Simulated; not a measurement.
# Timings for C5H4F2Se: r²SCAN, CCSD(T) and more

C5H4F2Se (SMILES FCc1cc[se]c1F) has 12 atoms, and is taken here as neutral and with spin multiplicity 1. A run at the CCSD(T)/def2-SVP level (150 basis functions) took 47 s, on 4 threads of an Arm Neoverse V2. Every run below took under a minute.

Neighbour distances: C–Se 1.87 Å, C–F 1.33 to 1.39 Å, C–C 1.37 to 1.49 Å, C–H 1.09 to 1.11 Å. Single points, run with an electronic-structure code. Hardware for each run: 4 threads of an Arm Neoverse V2.
- MP2 (def2-TZVPP, 321 functions; 16 frozen orbitals): 9.9 s; energy −2792.05827 hartree, correlation energy −1.56260 hartree
- CCSD(T) (def2-SVP, 150 functions; 16 frozen orbitals): 47 s; energy −2791.06470 hartree, correlation energy −1.33182 hartree

No ratio is drawn from the two times, since the runs differ in settings.

Another geometry was used too. Neighbour distances: C–Se 1.86 Å, C–F 1.34 to 1.37 Å, C–C 1.35 to 1.50 Å, C–H 1.07 to 1.10 Å. Single point, run with an electronic-structure code. Settings: def2-SVP (150 functions); no search from other starts. r²SCAN-D4 took 2.0 s on 4 threads of an Arm Neoverse V2. Result: energy −2793.34858 hartree.

The CCSD(T)/def2-SVP run was launched with `dft run input.yaml --threads 4 --pin off --max-ram 7830MiB --events-out events.jsonl --progress --plain --runs-dir runs`.

Times are wall-clock times, each measured once on a shared host, where other jobs can slow it. The times of the program are those of a development build of December 2026. Unless noted, its times include a search for a lower state from other starts. Results belong to these settings; their convergence is not shown here.
